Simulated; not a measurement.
# Timings for C2H3GaZn: HF and r²SCAN

C2H3GaZn (SMILES [ZnH][C]#[C][GaH2]) has 7 atoms, and is taken here as neutral and with spin multiplicity 1. A run at the r²SCAN-D4/def2-SVP level (106 basis functions) finished in 3.3 s, on 2 threads of an Intel Xeon at 2.5 GHz (Skylake/Cascade Lake). Every run below took under ten seconds.

Neighbour distances include: Ga–C 1.96 Å, Zn–C 1.93 Å, C–C 1.22 Å, Ga–H 1.57 Å. Single points, run with an electronic-structure code. Each one ran with 2 threads of an Intel Xeon at 2.5 GHz (Skylake/Cascade Lake).

| Method | Basis | Energy (hartree) | Wall time | Notes |
| --- | --- | --- | --- | --- |
| r²SCAN-D4 | def2-SVP (106 functions) | −3781.54640 | 3.3 s | no search from other starts |
| HF | STO-3G (49 functions) | −3734.51131 | 7.8 s |  |

No cost ratio is given, since the runs differ in settings.

The r²SCAN-D4/def2-SVP run was launched with `dft run input.yaml --threads 2 --pin off --max-ram 4350MiB --events-out events.jsonl --progress --plain --runs-dir runs`.

Each time is the wall time of a single run on a shared host, where other jobs can slow it. The times of the program are those of a development build of December 2026. Unless noted, its times include a search for a lower state from other starts. Results belong to these settings; their convergence is not shown here.
